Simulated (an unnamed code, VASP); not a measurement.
How long does r²SCAN take for InGa3N4?

The system is a crystal of composition InGa3N4. A relaxation of cell and atoms at the r²SCAN+rVV10 level (8 atoms, 6×6×6 k mesh) needed 14 s in the unnamed code, on 4 threads of an Arm Neoverse V1.

Starting cell: 8 atoms, space group Pm-3m, edges of 4.357 Å, angles of 90°, 10.34 Å³ per atom. Relaxation of cell and atoms, computed with the unnamed code. Settings: plane waves to 500 eV with PAW; a 6×6×6 k mesh; no spin polarisation. r²SCAN+rVV10 took 14 s on 4 threads of an Arm Neoverse V1. Result: relaxed volume 10.27 Å³/atom, no gap.

The cell is the same as at the start above. Single point with fields on a grid, run with VASP 6.6.1. Settings: plane waves to 600 eV with PAW (Ga_d, In_d, N); a 4×4×4 k mesh; no spin polarisation; PBEsol. Result: no gap, pressure 0.3 GPa.

The r²SCAN+rVV10 run was launched with:
    dft run input.yaml --threads 4 --pin off --max-ram 4608MiB --backend cpu --events-out ev --progress --plain --runs-dir out

Times are wall-clock times, each measured once on a host shared with other jobs, which makes it rough. The times of the unnamed code are those of a development build of December 2026. The results hold for the settings shown, and need not be converged.
